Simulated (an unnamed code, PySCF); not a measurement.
The cost of calculations on C4H9BNP

C4H9BNP (SMILES C=CC[BH-]([PH3+])C#N) has 16 atoms, and is taken here as neutral and with spin multiplicity 1. A run at the CCSD(T)/def2-SVP level (147 basis functions) finished in 31 s in the unnamed code, on 4 threads of an Arm Neoverse V1.

Neighbour distances include: B–P 2.00 Å, C–N 1.16 Å, C–C 1.34 to 1.50 Å, B–C 1.57 to 1.63 Å. Single points, computed with the unnamed code. Each one ran with 4 threads of an Arm Neoverse V1.

Method   Basis                       Energy (hartree)  Correlation energy (hartree)  Wall time  Notes
MP2      def2-TZVPP (354 functions)  −577.77497        −1.11766                      11 s       11 frozen orbitals
CCSD(T)  def2-SVP (147 functions)    −577.29874        −1.02438                      31 s       11 frozen orbitals

No ratio is drawn from the two times, since the runs differ in settings.

Another geometry was used too. Neighbour distances include: B–P 1.94 Å, C–N 1.15 Å, C–C 1.32 to 1.49 Å, B–C 1.55 to 1.65 Å. NMR calculation with field gradients and fields on a grid, run with PySCF 2.14.0 (with in-house routines). Settings: pcSseg-1 (171 functions); density fitting; PBE0. Result: mean C shielding 79.8 ppm, mean H shielding 27.99 ppm, HOMO–LUMO gap 6.82 eV.

Neighbour distances include: B–P 1.94 Å, C–N 1.15 Å, C–C 1.32 to 1.49 Å, B–C 1.55 to 1.65 Å. Single point, run with the unnamed code. Settings: def2-SVP (147 functions); no search from other starts. r²SCAN-D4 took 2.1 s on 4 threads of an Arm Neoverse V1. Result: energy −578.30111 hartree.

The CCSD(T)/def2-SVP run was launched with:
    dft run input.yaml --threads 4 --pin off --max-ram 7830MiB --events-out events.jsonl --progress --plain --runs-dir runs

Times are wall-clock times, each measured once on a host shared with other jobs, which makes it rough. The times of the unnamed code are those of a development build of December 2026. Unless noted, its times include a search for a lower state from other starts. Results belong to these settings; their convergence is not shown here.
